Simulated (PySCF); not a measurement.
# C6H7NO at 4 levels of theory: results, times and hardware

C6H7NO (SMILES Cc1cccc[n+]1[O-]) has 15 atoms, and is taken here as neutral and with spin multiplicity 1. An NMR calculation at the PBE0/pcSseg-2 level (386 basis functions) finished in 2.5 min in PySCF, on 2 threads of an Intel Xeon at 2.5 GHz. Every run below took under five minutes.

Neighbour distances: N–O 1.26 Å, C–N 1.36 to 1.37 Å, C–C 1.37 to 1.48 Å, C–H 1.08 to 1.09 Å. NMR calculations, computed with PySCF 2.14.0 (with in-house routines). Settings: pcSseg-2 (386 functions); density fitting. Each run used 2 threads of an Intel Xeon at 2.5 GHz.
- KT3: 3.2 min; mean C shielding 72.0 ppm, mean H shielding 26.49 ppm, HOMO–LUMO gap 3.41 eV
- B97-2: 2.4 min; mean C shielding 66.7 ppm, mean H shielding 26.33 ppm, HOMO–LUMO gap 4.91 eV
- PBE0 (also field gradients): 2.5 min; mean C shielding 65.1 ppm, mean H shielding 26.18 ppm, HOMO–LUMO gap 5.18 eV
- ωB97X-D: 3.0 min; mean C shielding 63.6 ppm, mean H shielding 26.26 ppm, HOMO–LUMO gap 8.57 eV

At the same numerical settings on the same kind of machine, ωB97X-D took about as long as KT3. No ratio to KT3 is drawn for PBE0, since the runs differ in settings.

Each time is the wall time of a single run on a shared host, where other jobs can slow it. The results hold for the settings shown, and need not be converged.
